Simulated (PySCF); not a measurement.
# InN2H4Br at 4 levels of theory: results, times and hardware

InN2H4Br (SMILES [NH2][In]([NH2])[Br]) has 8 atoms, and is taken here as neutral and with spin multiplicity 1. A run at the CCSD/def2-SVP level (106 basis functions) took 61 s in PySCF, on 1 thread of an Intel Xeon at 2.7 GHz. Every run below took under five minutes.

Neighbour distances: In–Br 2.47 Å, In–N 2.01 Å, N–H 1.01 Å. Single points, run with PySCF 2.14.0. Each run used 1 thread of an Intel Xeon at 2.7 GHz.
- PBE (3-21G, 79 functions; also forces): 31 s; energy −8389.28020 hartree, HOMO–LUMO gap 3.28 eV, dipole 4.18 D
- HF (def2-SVP, 106 functions; core potential; also forces): 28 s; energy −2872.51345 hartree, HOMO–LUMO gap 12.28 eV, dipole 3.83 D
- PBE0 (def2-SVP, 106 functions; core potential; also forces): 55 s; energy −2875.43526 hartree, HOMO–LUMO gap 5.90 eV, dipole 3.60 D
- CCSD (def2-SVP, 106 functions; 15 frozen orbitals; core potential): 61 s; energy −2873.20295 hartree, correlation energy −0.68951 hartree

With matching settings and hardware, PBE0/def2-SVP took about 1.9 times as long as HF/def2-SVP. No ratio to HF/def2-SVP is drawn for CCSD/def2-SVP, since the runs differ in settings.

The CCSD/def2-SVP run was launched with `OMP_NUM_THREADS=1 python job.py`.

Times are wall-clock times, each measured once on a shared host, where other jobs can slow it. The results hold for the settings shown, and need not be converged.
